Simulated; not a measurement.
# How long does r²SCAN take for Pb8Se5S3?

The system is a periodic cell of composition Pb8Se5S3. A run at the r²SCAN level (64 atoms, 1×1×1 shifted k mesh) needed 12 s, on one NVIDIA H100 GPU and 4 threads of an AMD EPYC 7R13 (Zen 3). Every run below took under a minute.

Cell: 64 atoms, edges of 12.054 Å, angles of 90°, 27.36 Å³ per atom. Single point with forces, populations, fields on a grid and analysis of states, run with an electronic-structure code. Settings: plane waves to 500 eV with PAW; a 1×1×1 shifted k mesh; no spin polarisation; symmetry off. r²SCAN took 12 s on one NVIDIA H100 GPU and 4 threads of an AMD EPYC 7R13 (Zen 3). Result: gap 1.69 eV, largest force 0.015 eV/Å.

Starting cell: 64 atoms, edges of 12.048 Å, angles of 90°, 27.33 Å³ per atom. Relaxation of the atoms and part of the cell, computed with an electronic-structure code. Further output: populations. Settings: plane waves to 420 eV with PAW; a 1×1×1 shifted k mesh; no spin polarisation; symmetry off. PBEsol took 10 s on one NVIDIA H100 GPU and 4 threads of an AMD EPYC 7R13 (Zen 3). Result: relaxed volume 27.36 Å³/atom, gap 1.40 eV.

The r²SCAN run was launched with `dft run in.yaml --threads 4 --pin off --max-ram 42750MiB --runs-dir r --events-out ev --progress --plain --backend cuda --devices 0, --max-vram 37GiB`.

Each time is the wall time of a single run on a shared host, where other jobs can slow it. Other jobs may have used the GPU too. The times of the program are those of a development build of December 2026. Gaps are read on the k mesh, which can miss the band edges. The results hold for the settings shown, and need not be converged.
